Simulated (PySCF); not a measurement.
C7H11ClO2 at 2 levels of theory: results, times and hardware

C7H11ClO2 (SMILES C=CC1OCC(OC)C1Cl) has 21 atoms, and is taken here as neutral and with spin multiplicity 1. An NMR calculation at the PBE0/6-31G* level (166 basis functions) took 46 s in PySCF, on 1 thread of an Intel Xeon Platinum 8259CL (Cascade Lake). Every run below took under a minute.

Neighbour distances: C–Cl 1.76 Å, C–O 1.40 to 1.42 Å, C–C 1.32 to 1.55 Å, C–H 1.08 to 1.10 Å. NMR calculations, run with PySCF 2.14.0 (with in-house routines). Settings: density fitting. Each one ran with 1 thread of an Intel Xeon Platinum 8259CL (Cascade Lake).

Method     Basis                    Mean C shielding (ppm)  Mean H shielding (ppm)  HOMO–LUMO gap (eV)  Wall time
BHandHLYP  cc-pVDZ (199 functions)  112.2                   27.73                   10.05               57 s
PBE0       6-31G* (166 functions)   111.2                   28.04                   7.77                46 s

No ratio is drawn from the two times, since the runs differ in settings.

Times are wall-clock times, each measured once on a shared host, where other jobs can slow it. The results hold for the settings shown, and need not be converged.
